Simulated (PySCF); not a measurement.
# How long does PBE0 take for C5H7ClO2?

C5H7ClO2 (SMILES CC(=O)C(Cl)=C(C)O) has 15 atoms, and is taken here as neutral and with spin multiplicity 1. An NMR calculation at the PBE0/6-311G** level (194 basis functions) finished in 23 s in PySCF, on 1 thread of an Arm Neoverse V1.

Neighbour distances include: C–Cl 1.75 Å, C–O 1.25 to 1.31 Å, C–C 1.38 to 1.51 Å, O–H 1.02 Å. NMR calculations, computed with PySCF 2.14.0 (with in-house routines). Settings: density fitting. Each run used 1 thread of an Arm Neoverse V1.

| Method | Basis | Mean C shielding (ppm) | Mean H shielding (ppm) | HOMO–LUMO gap (eV) | Wall time |
| --- | --- | --- | --- | --- | --- |
| CAM-B3LYP | pcSseg-1 (178 functions) | 67.3 | 27.11 | 7.69 | 30 s |
| PBE0 | 6-311G** (194 functions) | 77.2 | 27.56 | 5.30 | 23 s |

No ratio is drawn from the two times, since the runs differ in settings.

Each time is the wall time of a single run on a host shared with other jobs, which makes it rough. The results hold for the settings shown, and need not be converged.
